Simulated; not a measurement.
# The cost of calculations on C16H11NS

C16H11NS (SMILES Cc1ccc2nc3sc4ccccc4c3cc2c1) has 29 atoms, and is taken here as neutral and with spin multiplicity 1. A run at the PBE0-D4/def2-TZVP level (630 basis functions) needed 27 s, on 8 threads of an Intel Xeon Platinum 8259CL (Cascade Lake).

Neighbour distances: C–S 1.75 to 1.76 Å, C–N 1.30 to 1.35 Å, C–C 1.36 to 1.50 Å, C–H 1.08 to 1.09 Å. Single points, run with an electronic-structure code. Hardware for each run: 8 threads of an Intel Xeon Platinum 8259CL (Cascade Lake).

| Method | Basis | Energy (hartree) | HOMO–LUMO gap (eV) | Wall time | Notes |
| --- | --- | --- | --- | --- | --- |
| r²SCAN-D4 | def2-SVP (311 functions) | −1068.30691 | 2.96 | 6.0 s | no search from other starts |
| HF | STO-3G (105 functions) | −1051.83680 | – | 1.4 s |  |

No ratio is drawn from the two times, since the runs differ in settings.

Another geometry was used too. Neighbour distances: C–S 1.76 to 1.77 Å, C–N 1.31 to 1.36 Å, C–C 1.38 to 1.50 Å, C–H 1.09 to 1.10 Å. Single point, computed with an electronic-structure code. Settings: def2-TZVP (630 functions). PBE0-D4 took 27 s on 8 threads of an Intel Xeon Platinum 8259CL (Cascade Lake). Result: energy −1068.66489 hartree.

The PBE0-D4/def2-TZVP run was launched with `dft run input.yaml --threads 8 --pin off --max-ram 20880MiB --events-out events.jsonl --progress --plain --runs-dir runs`.

Times are wall-clock times, each measured once on a shared host, where other jobs can slow it. The program was a development build of December 2026, and later builds may differ in speed. Unless noted, its times include a search for a lower state from other starts. The results hold for the settings shown, and need not be converged.
